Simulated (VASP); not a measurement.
# The cost of calculations on ZrTa

The system is a crystal of composition ZrTa. A run at the r²SCAN level (2 atoms, 11×11×11 k mesh) finished in 2.1 min in VASP, with 1 MPI rank on an Intel Xeon. Every run below took under five minutes.

Starting cell: 2 atoms, space group Fm-3m, edges of 3.990 Å, angles of 60°, 22.45 Å³ per atom. Relaxation of cell and atoms, run with VASP 6.6.1. Settings: plane waves to 500 eV with PAW (Ta_pv, Zr_sv); an 18×18×18 k mesh; no spin polarisation. PBE took 3.4 min with 1 MPI rank on an Intel Xeon. Result: relaxed volume 22.70 Å³/atom, no gap.

Another cell: 2 atoms, space group Fm-3m, edges of 3.713 Å, angles of 60°, 18.10 Å³ per atom. Single point, run with VASP 6.6.1. Settings: plane waves to 550 eV with PAW (Ta_pv, Zr_sv); an 11×11×11 k mesh; no spin polarisation. r²SCAN took 2.1 min with 1 MPI rank on an Intel Xeon. Result: no gap, pressure 31.3 GPa.

The time of r²SCAN includes a first step with PBE, which took 26 s.

Each step of the r²SCAN run was launched with `mpirun -np 1 vasp_std > vasp.out`.

Times are wall-clock times, each measured once on a host shared with other jobs, which makes it rough. The results hold for the settings shown, and need not be converged.
